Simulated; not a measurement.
C4H5 at 6 levels of theory: results, times and hardware

C4H5 has 9 atoms, and is taken here with a charge of −1 and with spin multiplicity 1. A run at the CCSD(T)/def2-TZVPPD level (233 basis functions) took 9.2 min, on 2 threads of an Arm Neoverse V2.

Neighbour distances: C–C 1.36 to 1.56 Å, C–H 1.10 to 1.11 Å. Single points, computed with an electronic-structure code. Settings: def2-TZVPPD (233 functions). Hardware for each run: 2 threads of an Arm Neoverse V2.

Method     Energy (hartree)  Correlation energy (hartree)  HOMO–LUMO gap (eV)  Wall time  Notes
PBE-D4     −155.16958        –                             –                   3.2 s
r²SCAN-D4  −155.27350        –                             –                   6.0 s
B3LYP-D4   −155.39000        –                             –                   4.1 s
PBE0-D4    −155.18408        –                             3.58                4.0 s
ωB97M-V    −155.29874        –                             –                   13 s
CCSD(T)    −155.02571        −0.73530                      –                   9.2 min    4 frozen orbitals

With matching settings and hardware, r²SCAN-D4 took about 1.9 times as long as PBE-D4, ωB97M-V about 4.1 times and CCSD(T) about 170 times. The highest filled level lies above zero in at least one run, where the extra charge is then held only by the finite basis.

The CCSD(T) run was launched with:
    dft run in.yaml --threads 2 --pin off --events-out ev --progress --plain --max-ram 4352MiB

Each time is the wall time of a single run on a shared host, where other jobs can slow it. The program was a development build of December 2026, and later builds may differ in speed. Unless noted, its times include a search for a lower state from other starts. Results belong to these settings; their convergence is not shown here.
